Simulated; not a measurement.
# Timings for FeSi47C48: PBE, HSE06 and more

The system is a supercell of composition FeSi47C48 with a charge of −1 per cell. A run at the HSE06 level (96 atoms, 1×1×1 k mesh) needed 38 s, on one NVIDIA H100 GPU and 4 threads of an AMD EPYC 7R13 (Zen 3). Every run below took under a minute.

Cell: 96 atoms, edges of 9.234, 10.663 and 10.076 Å, angles of 90°, 10.33 Å³ per atom. Single points with forces, populations and analysis of states, run with an electronic-structure code. Settings: spin-polarised. Each one ran with one NVIDIA H100 GPU and 4 threads of an AMD EPYC 7R13 (Zen 3).
- PBE (plane waves to 420 eV with PAW; 1×1×1 shifted mesh; symmetry off): 4.9 s; gap 0.73 eV, largest force 0.152 eV/Å, net moment 5.00 μB
- PBEsol (plane waves to 420 eV with PAW; 1×1×1 mesh): 3.9 s; gap 0.48 eV, largest force 0.188 eV/Å, net moment 5.00 μB
- r²SCAN (plane waves to 500 eV with PAW; 1×1×1 shifted mesh; symmetry off): 8.3 s; gap 1.57 eV, largest force 0.340 eV/Å, net moment 5.00 μB
- HSE06 (plane waves to 420 eV with PAW; 1×1×1 mesh): 38 s; largest force 0.563 eV/Å

No ratio to PBE is drawn for r²SCAN or HSE06, since the runs differ in settings. At one k point in this cell, the results of HSE06 may be off.

The HSE06 run was launched with `dft run in.yaml --threads 4 --pin off --max-ram 42750MiB --runs-dir r --events-out ev --progress --plain --backend cuda --devices 0, --max-vram 37GiB`.

Times are wall-clock times, each measured once on a shared host, where other jobs can slow it. Other jobs may have used the GPU too. The times of the program are those of a development build of December 2026. With spin, its times can include a search for a lower state. Gaps lie between the cell's highest filled and lowest empty level on the k mesh. Results belong to these settings; their convergence is not shown here.
